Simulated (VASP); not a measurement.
# How long does r²SCAN take for SrO?

The system is a periodic cell of composition SrO. A run at the r²SCAN level (2 atoms, 4×4×4 k mesh) finished in 88 s in VASP, with 1 MPI rank on an Intel Xeon Platinum 8259CL (Cascade Lake). Every run below took under five minutes.

Cell: 2 atoms, edges of 3.649 Å, angles of 60°, 17.17 Å³ per atom. Single points with forces and stress, run with VASP 6.6.1. Settings: a 4×4×4 k mesh; no spin polarisation.
- PBE (plane waves to 600 eV with PAW (O, Sr_sv)): 12 s with 1 MPI rank on an Intel Xeon 6975P-C (Granite Rapids); gap 3.27 eV, pressure 2.3 GPa, largest force 0.041 eV/Å
- r²SCAN (plane waves to 660 eV with PAW (O, Sr_sv)): 88 s with 1 MPI rank on an Intel Xeon Platinum 8259CL (Cascade Lake); gap 3.75 eV, pressure 0.4 GPa, largest force 0.047 eV/Å

No ratio is drawn from the two times, since the runs differ in hardware and settings. The time of r²SCAN includes a first step with PBE, which took 18 s.

Each step of the r²SCAN run was launched with `mpirun -np 1 vasp_std > vasp.out`.

Each time is the wall time of a single run on a shared host, where other jobs can slow it. Gaps are read on the k mesh, which can miss the band edges. The results hold for the settings shown, and need not be converged.
